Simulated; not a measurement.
# The cost of calculations on C3H4AlF

C3H4AlF has 9 atoms, and is taken here with a charge of +1 and with spin multiplicity 2. A run at the ωB97/cc-pVTZ level (210 basis functions) finished in 28 s, on 2 threads of an Arm Neoverse V2. Every run below took under a minute.

Neighbour distances: Al–C 1.86 to 1.94 Å, C–F 1.33 Å, C–C 1.36 Å, C–H 1.09 Å. Single points, run with an electronic-structure code. Each run used 2 threads of an Arm Neoverse V2.
- r²SCANh (aug-cc-pVDZ, 155 functions; unrestricted): 27 s; energy −458.45914 hartree
- ωB97 (cc-pVTZ, 210 functions; restricted open-shell; density fitting): 28 s; energy −458.62251 hartree

No cost ratio is given, since the runs differ in settings.

The ωB97/cc-pVTZ run was launched with `dft run in.yaml --threads 2 --pin off --events-out ev --progress --plain --max-ram 4352MiB`.

Each time is the wall time of a single run on a shared host, where other jobs can slow it. The times of the program are those of a development build of December 2026. Unless noted, its times include a search for a lower state from other starts. Results belong to these settings; their convergence is not shown here.
